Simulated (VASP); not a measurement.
# Zr7NO16 at 2 levels of theory: results, times and hardware

The system is a supercell of composition Zr7NO16. A run at the r²SCAN level (24 atoms, 3×3×3 k mesh) needed 44 min in VASP, with 1 MPI rank on a virtual AMD Turin.

Cell: 24 atoms, edges of 7.170 Å, angles of 60°, 10.86 Å³ per atom. Single points with forces, stress and populations, run with VASP 6.6.1. Settings: a 3×3×3 k mesh; spin-polarised.
- PBE (plane waves to 520 eV with PAW (N, O, Zr_sv); also fields on a grid): 13 min with 1 MPI rank on an Intel Xeon Platinum 8259CL (Cascade Lake); no gap, pressure 4.3 GPa, largest force 0.027 eV/Å, net moment 0.29 μB
- r²SCAN (plane waves to 580 eV with PAW (N, O, Zr_sv); also field gradients): 44 min with 1 MPI rank on a virtual AMD Turin; no gap, pressure 0.4 GPa, largest force 0.032 eV/Å, net moment 0.36 μB

No ratio is drawn from the two times, since the runs differ in hardware and settings. The time of r²SCAN includes a first step with PBE, which took 10 min. A busy host probably lengthened the run of r²SCAN.

Each step of the r²SCAN run was launched with `mpirun -np 1 vasp_std > vasp.out`.

Times are wall-clock times, each measured once on a host shared with other jobs, which makes it rough. Results belong to these settings; their convergence is not shown here.
